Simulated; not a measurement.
# Si4F2: results and run times by method

Si4F2 has 6 atoms, and is taken here as neutral and with spin multiplicity 1. A run at the CCSD(T)/def2-TZVPP level (230 basis functions) finished in 90 s, on 4 threads of an Arm Neoverse V1, building on an earlier run. Every run below took under five minutes.

Neighbour distances: Si–Si 2.22 to 2.39 Å, Si–F 1.62 to 1.65 Å. Single points, computed with an electronic-structure code. Settings: no search from other starts. Hardware for each run: 4 threads of an Arm Neoverse V1.

| Method | Basis | Energy (hartree) | Correlation energy (hartree) | HOMO–LUMO gap (eV) | Dipole (D) | Wall time | Notes |
| --- | --- | --- | --- | --- | --- | --- | --- |
| PBE-D4 | def2-TZVP (210 functions) | −1357.05532 | – | 1.80 | – | 1.9 s | started from an earlier run |
| r²SCAN-D4 | 6-31G* (100 functions) | −1357.40921 | – | – | 0.70 | 2.7 s | also forces |
| HF | 6-31G (70 functions) | −1354.31336 | – | 7.98 | – | 0.30 s |  |
| B3LYP-D4 | def2-TZVP (210 functions) | −1357.88194 | – | 3.05 | – | 3.1 s | started from an earlier run |
| LC-ωPBE | def2-TZVP (210 functions) | −1357.26133 | – | 7.50 | – | 2.6 s | started from an earlier run |
| PBE0-D4 | def2-TZVP (210 functions) | −1357.13489 | – | 3.35 | – | 3.7 s | started from an earlier run |
| B2PLYP | def2-TZVP (210 functions) | −1357.21284 | – | – | – | 6.0 s | 22 frozen orbitals; started from an earlier run |
| MP2 | def2-TZVP (210 functions) | −1355.62904 | −0.92429 | – | – | 3.0 s | 22 frozen orbitals; started from an earlier run |
| RPA@PBE | def2-TZVP (210 functions) | −1356.08937 | −1.47245 | – | – | 4.6 s | 22 frozen orbitals; started from an earlier run |
| CCSD(T) | def2-TZVPP (230 functions) | −1355.70824 | −1.00289 | – | – | 90 s | 22 frozen orbitals; started from an earlier run |

No ratio to PBE-D4/def2-TZVP is drawn for the higher levels, because of different settings or a start from an earlier run.

The CCSD(T)/def2-TZVPP run was launched with `dft run in.yaml --threads 4 --pin off --events-out ev --progress --plain --max-ram 4787MiB`.

Times are wall-clock times, each measured once on a shared host, where other jobs can slow it. The times of the program are those of a development build of December 2026. The results hold for the settings shown, and need not be converged.
